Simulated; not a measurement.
# C2H2F2Ge at 11 levels of theory: results, times and hardware

C2H2F2Ge (SMILES C#[C][GeH]([F])[F]) has 7 atoms, and is taken here as neutral and with spin multiplicity 1. A run at the CCSD(T)/def2-TZVPP level (200 basis functions) needed 30 s, on 4 threads of an AMD EPYC 9R45 (Zen 5).

Neighbour distances include: Ge–F 1.72 Å, Ge–C 1.88 Å, C–C 1.20 Å, Ge–H 1.52 Å. Single points, run with an electronic-structure code. Each one ran with 4 threads of an AMD EPYC 9R45 (Zen 5).

| Method | Basis | Energy (hartree) | Correlation energy (hartree) | HOMO–LUMO gap (eV) | Dipole (D) | Wall time | Notes |
| --- | --- | --- | --- | --- | --- | --- | --- |
| BLYP-D4 | def2-TZVPP (200 functions) | −2354.26302 | – | 5.94 | – | 0.65 s |  |
| revPBE-D4 | def2-TZVPP (200 functions) | −2353.99452 | – | 6.02 | – | 0.60 s |  |
| B97M-V | def2-TZVPP (200 functions) | −2353.77840 | – | 6.47 | – | 2.2 s |  |
| r²SCAN-D4 | def2-TZVPP (200 functions) | −2354.09895 | – | 6.47 | 2.98 | 1.4 s | also forces |
| HSE06-D4 | def2-TZVPP (200 functions) | −2353.67490 | – | 7.38 | – | 1.1 s |  |
| LC-ωPBE | def2-TZVPP (200 functions) | −2353.78978 | – | 13.32 | – | 0.85 s |  |
| PBE0-D4 | def2-TZVPP (200 functions) | −2353.68676 | – | 8.17 | – | 0.95 s |  |
| PBE-QIDH | def2-TZVPP (200 functions) | −2353.32519 | – | – | – | 1.7 s | 13 frozen orbitals |
| MP2 | def2-QZVPP (377 functions) | −2352.71809 | −1.37351 | – | – | 6.0 s | 13 frozen orbitals |
| RPA@PBE | def2-TZVPP (200 functions) | −2352.79837 | −1.58456 | – | – | 1.4 s | 13 frozen orbitals |
| CCSD(T) | def2-TZVPP (200 functions) | −2352.37895 | −1.08935 | – | – | 30 s | 13 frozen orbitals |

On like hardware and at like settings, PBE-QIDH/def2-TZVPP took about 0.76 times as long as B97M-V/def2-TZVPP, RPA@PBE/def2-TZVPP about 0.62 times and CCSD(T)/def2-TZVPP about 13 times. A ratio under one can come from fewer iterations or a quieter host. No ratio to B97M-V/def2-TZVPP is drawn for LC-ωPBE/def2-TZVPP, PBE0-D4/def2-TZVPP or MP2/def2-QZVPP, because of different settings or a very short run.

The CCSD(T)/def2-TZVPP run was launched with `dft run in.yaml --threads 4 --pin off --events-out ev --progress --plain --max-ram 10444MiB`.

Each time is the wall time of a single run on a host shared with other jobs, which makes it rough. The program was a development build of December 2026, and later builds may differ in speed. Unless noted, its times include a search for a lower state from other starts. The results hold for the settings shown, and need not be converged.
